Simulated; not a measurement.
# The cost of calculations on GaSiNH3Se

GaSiNH3Se has 7 atoms, and is taken here with a charge of +1 and with spin multiplicity 1. A run at the r²SCAN-D4/def2-SVP level (111 basis functions) finished in 1.7 s, on 2 threads of an Intel Xeon Gold 6455B (Sapphire Rapids). Every run below took under ten seconds.

Neighbour distances: Si–Se 2.10 Å, Si–N 1.81 Å, Si–H 1.46 Å, N–H 1.02 Å. No bond of normal length joins Ga and SiNH3Se, which come within 2.48 Å. Single points, run with an electronic-structure code. Hardware for each run: 2 threads of an Intel Xeon Gold 6455B (Sapphire Rapids).

| Method | Basis | Energy (hartree) | HOMO–LUMO gap (eV) | Wall time | Notes |
| --- | --- | --- | --- | --- | --- |
| r²SCAN-D4 | def2-SVP (111 functions) | −4671.52814 | 3.16 | 1.7 s | no search from other starts |
| HF | STO-3G (53 functions) | −4615.34633 | – | 2.5 s |  |

No ratio is drawn from the two times, since the runs differ in settings.

The r²SCAN-D4/def2-SVP run was launched with `dft run input.yaml --threads 2 --pin off --max-ram 4350MiB --events-out events.jsonl --progress --plain --runs-dir runs`.

Times are wall-clock times, each measured once on a host shared with other jobs, which makes it rough. The times of the program are those of a development build of December 2026. Unless noted, its times include a search for a lower state from other starts. The results hold for the settings shown, and need not be converged.
